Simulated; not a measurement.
# C4H9BClN at 2 levels of theory: results, times and hardware

C4H9BClN (SMILES CCC#[N+][BH-](C)Cl) has 16 atoms, and is taken here as neutral and with spin multiplicity 1. A run at the r²SCAN-D4/def2-SVP level (147 basis functions) needed 2.1 s, on 4 threads of an Arm Neoverse V1. Every run below took under ten seconds.

Neighbour distances include: B–Cl 1.87 Å, C–N 1.15 Å, C–C 1.43 to 1.53 Å, B–N 1.49 Å. Single points, run with an electronic-structure code. Hardware for each run: 4 threads of an Arm Neoverse V1.

| Method | Basis | Energy (hartree) | Wall time | Notes |
| --- | --- | --- | --- | --- |
| r²SCAN-D4 | def2-SVP (147 functions) | −697.18296 | 2.1 s | no search from other starts |
| HF | STO-3G (48 functions) | −687.59922 | 0.18 s |  |

No ratio is drawn from the two times, since the runs differ in settings.

The r²SCAN-D4/def2-SVP run was launched with `dft run input.yaml --threads 4 --pin off --max-ram 7830MiB --events-out events.jsonl --progress --plain --runs-dir runs`.

Each time is the wall time of a single run on a host shared with other jobs, which makes it rough. The times of the program are those of a development build of December 2026. Unless noted, its times include a search for a lower state from other starts. Results belong to these settings; their convergence is not shown here.
